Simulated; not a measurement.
# Timings for CH3BClFO: PBE, MP2 and more

CH3BClFO (SMILES BCl.O=CF) has 8 atoms, and is taken here as neutral and with spin multiplicity 1. A run at the MP2/cc-pVTZ level (196 basis functions) finished in 5.4 s, on 1 thread of an Intel Xeon at 2.7 GHz. Every run below took under a minute.

Neighbour distances include: B–Cl 1.73 Å, C–F 1.34 Å, C–O 1.17 Å, C–H 1.10 Å. No bond of normal length joins BH2Cl and CHFO, which come within 2.16 Å. Single points, run with an electronic-structure code. Settings: cc-pVTZ (196 functions). Hardware for each run: 1 thread of an Intel Xeon at 2.7 GHz.

| Method | Energy (hartree) | Correlation energy (hartree) | Wall time | Notes |
| --- | --- | --- | --- | --- |
| BLYP-D3(BJ) | −700.10914 | – | 3.9 s |  |
| PBE-D3(BJ) | −699.69427 | – | 4.2 s |  |
| r²SCAN | −699.99506 | – | 8.4 s |  |
| HF | −698.22670 | – | 2.7 s |  |
| LC-ωPBE | −699.86949 | – | 6.6 s |  |
| ωB97X-V | −699.99829 | – | 17 s |  |
| MP2 | −699.16092 | −0.93421 | 5.4 s | 9 frozen orbitals |

At the same numerical settings on the same kind of machine, r²SCAN took about 2.0 times as long as PBE-D3(BJ), ωB97X-V about 4.1 times and MP2 about 1.3 times.

The MP2 run was launched with `dft run job.yaml --threads 1 --pin off --max-ram 2610MiB --events-out events.jsonl --progress --plain --runs-dir runs`.

Each time is the wall time of a single run on a shared host, where other jobs can slow it. The program was a development build of December 2026, and later builds may differ in speed. Unless noted, its times include a search for a lower state from other starts. Results belong to these settings; their convergence is not shown here.
